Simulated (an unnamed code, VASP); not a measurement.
# What PBE and r²SCAN cost for NiN

The system is a crystal of composition NiN. A run at the r²SCAN level (4 atoms, 13×13×7 k mesh) took 3.8 min in VASP, with 1 MPI rank on an Intel Xeon Platinum 8488C (Sapphire Rapids).

Starting cell: 4 atoms, space group P6_3mc, edges of 3.073, 3.073 and 4.956 Å, angles of 90°, 90° and 120°, 10.13 Å³ per atom. Relaxation of cell and atoms, computed with the unnamed code. Settings: plane waves to 420 eV with PAW; an 18×18×10 k mesh; no spin polarisation; PBE. Result: relaxed volume 10.11 Å³/atom, no gap.

Another cell: 4 atoms, space group P6_3mc, edges of 2.880, 2.880 and 4.702 Å, angles of 90°, 90° and 60°, 8.44 Å³ per atom. Single point with forces, stress and populations, run with VASP 6.6.1. Settings: plane waves to 520 eV with PAW (N, Ni); a 13×13×7 k mesh; no spin polarisation. r²SCAN took 3.8 min with 1 MPI rank on an Intel Xeon Platinum 8488C (Sapphire Rapids). Result: no gap, pressure 52.8 GPa, largest force 0.799 eV/Å.

The forces show that the atoms are well away from equilibrium. The time of r²SCAN includes a first step with PBE, which took 72 s.

Each step of the r²SCAN run was launched with `mpirun -np 1 vasp_std > vasp.out`.

Each time is the wall time of a single run on a host shared with other jobs, which makes it rough. The unnamed code was a development build of December 2026. Results belong to these settings; their convergence is not shown here.
